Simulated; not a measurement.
# C5H7Ga: results and run times by method

C5H7Ga has 13 atoms, and is taken here as neutral and with spin multiplicity 1. A run at the r²SCAN-D4/def2-SVP level (137 basis functions) finished in 2.3 s, on 2 threads of an Intel Xeon at 2.7 GHz. Every run below took under ten seconds.

Neighbour distances: Ga–C 2.08 Å, C–C 1.22 to 1.49 Å, C–H 1.06 to 1.09 Å. No bond of normal length joins C2HGa and C3H6, which come within 2.77 Å. Single points, run with an electronic-structure code. Each run used 2 threads of an Intel Xeon at 2.7 GHz.

| Method | Basis | Energy (hartree) | Wall time | Notes |
| --- | --- | --- | --- | --- |
| r²SCAN-D4 | def2-SVP (137 functions) | −2118.95994 | 2.3 s | no search from other starts |
| HF | STO-3G (50 functions) | −2091.77268 | 9.3 s |  |

No ratio is drawn from the two times, since the runs differ in settings.

The r²SCAN-D4/def2-SVP run was launched with `dft run input.yaml --threads 2 --pin off --max-ram 5220MiB --events-out events.jsonl --progress --plain --runs-dir runs`.

Each time is the wall time of a single run on a shared host, where other jobs can slow it. The program was a development build of December 2026, and later builds may differ in speed. Unless noted, its times include a search for a lower state from other starts. The results hold for the settings shown, and need not be converged.
